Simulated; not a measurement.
# How long does PBE0 take for Ge4Te3?

Ge4Te3 has 7 atoms, and is taken here with a charge of +1 and with spin multiplicity 2. A run at the PBE0-D4/def2-SVP level (206 basis functions) finished in 48 s, on 4 threads of an Intel Xeon at 2.5 GHz. Every run below took under a minute.

Neighbour distances: Ge–Te 2.58 to 2.95 Å, Ge–Ge 2.52 to 2.67 Å. Single points, computed with an electronic-structure code. Settings: def2-SVP (206 functions); unrestricted; no search from other starts; core potential. Each one ran with 4 threads of an Intel Xeon at 2.5 GHz.
- PBE-D4 (started from an earlier run): 16 s; energy −9109.76783 hartree
- PBE0-D4: 48 s; energy −9109.99721 hartree

No cost ratio is given, since the runs differ in settings.

The PBE0-D4 run was launched with `dft run in.yaml --threads 4 --pin off --events-out ev --progress --plain --max-ram 4787MiB`.

Times are wall-clock times, each measured once on a host shared with other jobs, which makes it rough. The times of the program are those of a development build of December 2026. Results belong to these settings; their convergence is not shown here.
